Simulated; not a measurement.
# The cost of calculations on C28H30Si2

C28H30Si2 (SMILES C[Si](C)(C)C#Cc1ccc(-c2ccc(-c3ccc(C#C[Si](C)(C)C)cc3)cc2)cc1) has 60 atoms, and is taken here as neutral and with spin multiplicity 3, which need not be its ground state. A run at the PBE0-D4/def2-TZVP level (1122 basis functions) finished in 48 s, on one NVIDIA H100 GPU and 2 threads of an AMD EPYC 7R13 (Zen 3). Every run below took under a minute.

Neighbour distances: Si–C 1.85 to 1.89 Å, C–C 1.24 to 1.48 Å, C–H 1.10 to 1.11 Å. Single points, computed with an electronic-structure code. Settings: def2-TZVP (1122 functions); unrestricted; no search from other starts; density fitting. Hardware for each run: one NVIDIA H100 GPU and 2 threads of an AMD EPYC 7R13 (Zen 3).
- PBE-D4 (started from an earlier run): 34 s; energy −1662.68714 hartree
- PBE0-D4: 48 s; energy −1662.83240 hartree

No ratio is drawn from the two times, since the runs differ in settings.

The PBE0-D4 run was launched with `dft run in.yaml --threads 2 --pin off --events-out ev --progress --plain --max-ram 32768MiB --backend cuda --devices 0, --max-vram 18GiB`.

Times are wall-clock times, each measured once on a host shared with other jobs, which makes it rough. Other jobs may have used the GPU too. The times of the program are those of a development build of December 2026. The results hold for the settings shown, and need not be converged.
